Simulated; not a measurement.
# HfN2H4Cl2: results and run times by method

HfN2H4Cl2 (SMILES [NH2][Hf]([NH2])([Cl])[Cl]) has 9 atoms, and is taken here as neutral and with spin multiplicity 1. A run at the CCSD(T)/def2-TZVPP level (258 basis functions) finished in 5.1 min, on 4 threads of an Arm Neoverse V2.

Neighbour distances: Hf–Cl 2.36 Å, Hf–N 2.01 Å, N–H 1.01 Å. Single points, computed with an electronic-structure code. Settings: core potential. Each one ran with 4 threads of an Arm Neoverse V2.

| Method | Basis | Energy (hartree) | Correlation energy (hartree) | HOMO–LUMO gap (eV) | Dipole (D) | Wall time | Notes |
| --- | --- | --- | --- | --- | --- | --- | --- |
| BLYP-D4 | def2-TZVPP (258 functions) | −1080.62330 | – | 4.62 | – | 2.8 s |  |
| revPBE-D4 | def2-TZVPP (258 functions) | −1080.53246 | – | 4.68 | – | 2.7 s |  |
| B97M-V | def2-TZVPP (258 functions) | −1080.42544 | – | 5.22 | – | 12 s |  |
| r²SCAN-D4 | def2-TZVPP (258 functions) | −1080.57883 | – | 5.17 | 3.24 | 6.5 s | also forces |
| HSE06-D4 | def2-TZVPP (258 functions) | −1080.21079 | – | 6.13 | – | 4.3 s |  |
| LC-ωPBE | def2-TZVPP (258 functions) | −1080.37051 | – | 12.08 | – | 3.2 s |  |
| PBE0-D4 | def2-TZVPP (258 functions) | −1080.23342 | – | 6.91 | – | 4.2 s |  |
| B2PLYP | def2-TZVPP (258 functions) | −1080.22494 | – | – | – | 7.0 s | 12 frozen orbitals |
| MP2 | def2-QZVPP (455 functions) | −1079.33454 | −1.24887 | – | – | 19 s | 12 frozen orbitals |
| RPA@PBE | def2-TZVPP (258 functions) | −1079.75440 | −1.77177 | – | – | 7.5 s | 12 frozen orbitals |
| CCSD(T) | def2-TZVPP (258 functions) | −1079.27123 | −1.21701 | – | – | 5.1 min | 12 frozen orbitals |

With matching settings and hardware, B2PLYP/def2-TZVPP took about 2.5 times as long as BLYP-D4/def2-TZVPP, RPA@PBE/def2-TZVPP about 2.7 times and CCSD(T)/def2-TZVPP about 110 times. No ratio to BLYP-D4/def2-TZVPP is drawn for r²SCAN-D4/def2-TZVPP or MP2/def2-QZVPP, since the runs differ in settings.

Neighbour distances: Hf–Cl 2.36 Å, Hf–N 2.01 Å, N–H 1.01 Å. Single points, computed with an electronic-structure code. Settings: core potential.

| Method | Basis | Energy (hartree) | Correlation energy (hartree) | HOMO–LUMO gap (eV) | Dipole (D) | Wall time | Hardware | Notes |
| --- | --- | --- | --- | --- | --- | --- | --- | --- |
| PBE-D4 | def2-TZVPP (258 functions) | −1080.18785 | – | 4.64 | 3.18 | 4.5 s | 2 threads, AMD EPYC 7R13 (Zen 3) | also forces |
| MP2 | def2-QZVPP (455 functions) | −1079.33454 | −1.24887 | – | – | 7.5 s | 1 × NVIDIA H100 + 2 threads, AMD EPYC 7R13 (Zen 3) | 12 frozen orbitals |
| CCSD(T) | def2-TZVPP (258 functions) | −1079.27123 | −1.21701 | – | – | 6.5 s | 1 × NVIDIA H100 + 2 threads, AMD EPYC 7R13 (Zen 3) | 12 frozen orbitals |

No ratio to PBE-D4/def2-TZVPP is drawn for MP2/def2-QZVPP or CCSD(T)/def2-TZVPP, since the runs differ in hardware and settings.

Neighbour distances at the start: Hf–Cl 2.29 Å, Hf–N 2.00 Å, N–H 1.02 Å. Geometry optimisation, computed with an electronic-structure code. Settings: def2-TZVP (200 functions); core potential. PBE0-D4 took 44 s on one NVIDIA H100 GPU and 2 threads of an AMD EPYC 7R13 (Zen 3). Result: energy −1080.22672 hartree, dipole 3.27 D.

The CCSD(T)/def2-TZVPP (CPU) run was launched with `dft run in.yaml --threads 4 --pin off --events-out ev --progress --plain --max-ram 10444MiB`.

Each time is the wall time of a single run on a shared host, where other jobs can slow it. Other jobs may have used the GPU too. The times of the program are those of a development build of December 2026. Unless noted, its times include a search for a lower state from other starts. Results belong to these settings; their convergence is not shown here.
